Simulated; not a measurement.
# The cost of calculations on Sn2Te2

Sn2Te2 has 4 atoms, and is taken here with a charge of +1 and with spin multiplicity 2. A run at the CCSD(T)/def2-SVP level (104 basis functions) took 23 s, on 4 threads of an Arm Neoverse V1, building on an earlier run. Every run below took under a minute.

Neighbour distances: Sn–Te 2.83 Å. Single points, computed with an electronic-structure code. Settings: unrestricted; no search from other starts; core potential. Each one ran with 4 threads of an Arm Neoverse V1.

| Method | Basis | Energy (hartree) | Correlation energy (hartree) | Wall time | Notes |
| --- | --- | --- | --- | --- | --- |
| PBE-D4 | def2-TZVP (200 functions) | −964.56325 | – | 16 s | started from an earlier run |
| r²SCAN-D4 | def2-TZVP (200 functions) | −964.92680 | – | 27 s | started from an earlier run |
| PBE0-D4 | def2-TZVP (200 functions) | −964.59792 | – | 33 s |  |
| CCSD(T) | def2-SVP (104 functions) | −961.02907 | −0.44307 | 23 s | 16 frozen orbitals; started from an earlier run |

No ratio to PBE-D4/def2-TZVP is drawn for r²SCAN-D4/def2-TZVP, PBE0-D4/def2-TZVP or CCSD(T)/def2-SVP, because of different settings or a start from an earlier run. ⟨S²⟩ of the unrestricted determinant reaches 1.05, against 0.75 for a pure spin state.

The CCSD(T)/def2-SVP run was launched with `dft run in.yaml --threads 4 --pin off --events-out ev --progress --plain --max-ram 4787MiB`.

Each time is the wall time of a single run on a host shared with other jobs, which makes it rough. The program was a development build of December 2026, and later builds may differ in speed. Results belong to these settings; their convergence is not shown here.
